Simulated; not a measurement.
# Timings for CH8InNSi2: RPBE and B2GP-PLYP

CH8InNSi2 (SMILES C1[NH][InH][SiH2][SiH2]1) has 13 atoms, and is taken here as neutral and with spin multiplicity 3, which need not be its ground state. A run at the B2GP-PLYP/def2-mTZVPP level (173 basis functions) took 39 s, on 4 threads of an Arm Neoverse V1. Every run below took under a minute.

Neighbour distances include: In–Si 2.55 Å, In–N 2.04 Å, Si–Si 2.34 Å, Si–C 1.90 Å. Single points, computed with an electronic-structure code. Settings: unrestricted; core potential. Each run used 4 threads of an Arm Neoverse V1.

| Method | Basis | Energy (hartree) | Wall time | Notes |
| --- | --- | --- | --- | --- |
| RPBE-D3(BJ) | def2-SVPD (184 functions) | −866.51459 | 22 s |  |
| B2GP-PLYP | def2-mTZVPP (173 functions) | −865.89019 | 39 s | 16 frozen orbitals; also forces |

No cost ratio is given, since the runs differ in settings.

The B2GP-PLYP/def2-mTZVPP run was launched with `dft run in.yaml --threads 4 --pin off --events-out ev --progress --plain --max-ram 10444MiB`.

Times are wall-clock times, each measured once on a shared host, where other jobs can slow it. The times of the program are those of a development build of December 2026. Unless noted, its times include a search for a lower state from other starts. The results hold for the settings shown, and need not be converged.
